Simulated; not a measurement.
How long does HSE06 take for TiGa12O18?

The system is a supercell of composition TiGa12O18 with a charge of +2 per cell. A run at the HSE06 level (31 atoms, 1×1×1 shifted k mesh) took 24 s, on one NVIDIA H100 GPU and 2 threads of an AMD EPYC 7R13 (Zen 3), building on an earlier run. Every run below took under a minute.

Cell: 31 atoms, edges of 9.250, 5.877 and 6.416 Å, angles of 103.3°, 103.9° and 90°, 10.61 Å³ per atom. Single points with forces, run with an electronic-structure code. Settings: a 1×1×1 shifted k mesh; no spin polarisation. Each one ran with one NVIDIA H100 GPU and 2 threads of an AMD EPYC 7R13 (Zen 3).

Method  Basis                         Gap (eV)  Largest force (eV/Å)  Wall time  Notes
PBE     PAW (an earlier set), 550 eV  1.16      0.013                 3.8 s
r²SCAN  PAW (an earlier set), 500 eV  1.47      0.409                 4.5 s
HSE06   PAW (an earlier set), 420 eV  2.80      0.416                 24 s       started from an earlier run; also populations and analysis of states

No ratio to PBE is drawn for r²SCAN or HSE06, since the runs differ in settings. At one k point in this cell, the results of HSE06 may be off.

Each time is the wall time of a single run on a shared host, where other jobs can slow it. Other jobs may have used the GPU too. The times of the program are those of a development build of December 2026. Gaps lie between the cell's highest filled and lowest empty level on the k mesh. The 1×1×1 mesh is coarse, and a denser one would cost more. Results belong to these settings; their convergence is not shown here.
